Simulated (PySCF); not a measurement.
How long does PBE0 take for C4H14Si4?

C4H14Si4 (SMILES CC#C[SiH2][SiH]([SiH3])[SiH2]C) has 22 atoms, and is taken here as neutral and with spin multiplicity 1. An NMR calculation at the PBE0/pcSseg-1 level (234 basis functions) finished in 2.3 min in PySCF, on 1 thread of an Intel Xeon at 2.5 GHz.

Neighbour distances include: Si–Si 2.34 to 2.35 Å, Si–C 1.83 to 1.88 Å, C–C 1.22 to 1.45 Å, Si–H 1.50 Å. NMR calculations, run with PySCF 2.14.0 (with in-house routines). Settings: pcSseg-1 (234 functions); density fitting. Each run used 1 thread of an Intel Xeon at 2.5 GHz.

Method    Mean C shielding (ppm)  Mean H shielding (ppm)  HOMO–LUMO gap (eV)  Wall time  Notes
PBE0      135.2                   28.54                   7.01                2.3 min    also field gradients
mPW1PW91  134.4                   28.61                   7.03                2.0 min

No cost ratio is given, since the runs differ in settings.

Each time is the wall time of a single run on a host shared with other jobs, which makes it rough. The results hold for the settings shown, and need not be converged.
